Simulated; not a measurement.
C5H11Cl at 8 levels of theory: results, times and hardware

C5H11Cl has 17 atoms, and is taken here with a charge of +1 and with spin multiplicity 2. A run at the CCSD(T)/def2-TZVPP level (351 basis functions) took 2.3 min, on one NVIDIA H100 GPU and 2 threads of an AMD EPYC 7R13 (Zen 3). Every run below took under five minutes.

Neighbour distances: C–Cl 1.79 Å, C–C 1.51 to 1.52 Å, C–H 1.09 to 1.10 Å. Single points, computed with an electronic-structure code. Settings: unrestricted. Each one ran with one NVIDIA H100 GPU and 2 threads of an AMD EPYC 7R13 (Zen 3).

Method     Basis                       Energy (hartree)  Correlation energy (hartree)  Wall time  Notes
PBE-D4     def2-TZVPP (351 functions)  −656.63045        –                             11 s
r²SCAN-D4  def2-TZVPP (351 functions)  −656.93048        –                             21 s
B3LYP-D4   def2-TZVPP (351 functions)  −657.11818        –                             13 s
PBE0-D4    def2-TZVPP (351 functions)  −656.68564        –                             13 s
ωB97M-V    def2-TZVPP (351 functions)  −656.91615        –                             20 s
B2PLYP     def2-TZVPP (351 functions)  −656.73750        –                             17 s       10 frozen orbitals
MP2        def2-QZVPP (685 functions)  −656.09591        −1.09672                      25 s       10 frozen orbitals
CCSD(T)    def2-TZVPP (351 functions)  −656.12915        −1.15222                      2.3 min    10 frozen orbitals

No ratio to PBE-D4/def2-TZVPP is drawn for the higher levels, because of different settings or searches for a lower state.

The CCSD(T)/def2-TZVPP run was launched with:
    dft run in.yaml --threads 2 --pin off --events-out ev --progress --plain --max-ram 22528MiB --backend cuda --devices 0, --max-vram 18GiB

Times are wall-clock times, each measured once on a host shared with other jobs, which makes it rough. Other jobs may have used the GPU too. The program was a development build of December 2026, and later builds may differ in speed. Unless noted, its times include a search for a lower state from other starts. The results hold for the settings shown, and need not be converged.
